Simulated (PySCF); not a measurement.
C7H12NP at 2 levels of theory: results, times and hardware

C7H12NP (SMILES CC(C)(C)C=PCC#N) has 21 atoms, and is taken here as neutral and with spin multiplicity 1. An NMR calculation at the PBE0/pcSseg-1 level (220 basis functions) needed 44 s in PySCF, on 1 thread of an Arm Neoverse V1. Every run below took under a minute.

Neighbour distances: C–P 1.67 to 1.90 Å, C–N 1.16 Å, C–C 1.44 to 1.54 Å, C–H 1.10 Å. NMR calculations, computed with PySCF 2.14.0 (with in-house routines). Settings: pcSseg-1 (220 functions); density fitting. Hardware for each run: 1 thread of an Arm Neoverse V1.

Method   Mean C shielding (ppm)  Mean H shielding (ppm)  HOMO–LUMO gap (eV)  Wall time  Notes
PBE0     112.6                   29.04                   5.87                44 s       continuum solvent, benzene
ωB97X-D  112.5                   29.23                   9.39                56 s

No ratio is drawn from the two times, since the runs differ in settings.

Times are wall-clock times, each measured once on a shared host, where other jobs can slow it. Results belong to these settings; their convergence is not shown here.
